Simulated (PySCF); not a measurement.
# How long does PBE0 take for C7H13P?

C7H13P (SMILES C=CC1CCCPC1) has 21 atoms, and is taken here as neutral and with spin multiplicity 1. An NMR calculation at the PBE0/pcSseg-1 level (208 basis functions) needed 65 s in PySCF, on 1 thread of an Intel Xeon Platinum 8175M (Skylake). Every run below took under five minutes.

Neighbour distances: C–P 1.86 Å, C–C 1.33 to 1.53 Å, P–H 1.43 Å, C–H 1.09 to 1.11 Å. NMR calculations, computed with PySCF 2.14.0 (with in-house routines). Settings: pcSseg-1 (208 functions); density fitting. Each one ran with 1 thread of an Intel Xeon Platinum 8175M (Skylake).

| Method | Mean C shielding (ppm) | Mean H shielding (ppm) | HOMO–LUMO gap (eV) | Wall time | Notes |
| --- | --- | --- | --- | --- | --- |
| PBE | 115.9 | 28.65 | 4.69 | 2.1 min |  |
| PBE0 | 122.1 | 28.68 | 6.95 | 65 s | continuum solvent, methanol |

No ratio is drawn from the two times, since the runs differ in settings.

Each time is the wall time of a single run on a shared host, where other jobs can slow it. Results belong to these settings; their convergence is not shown here.
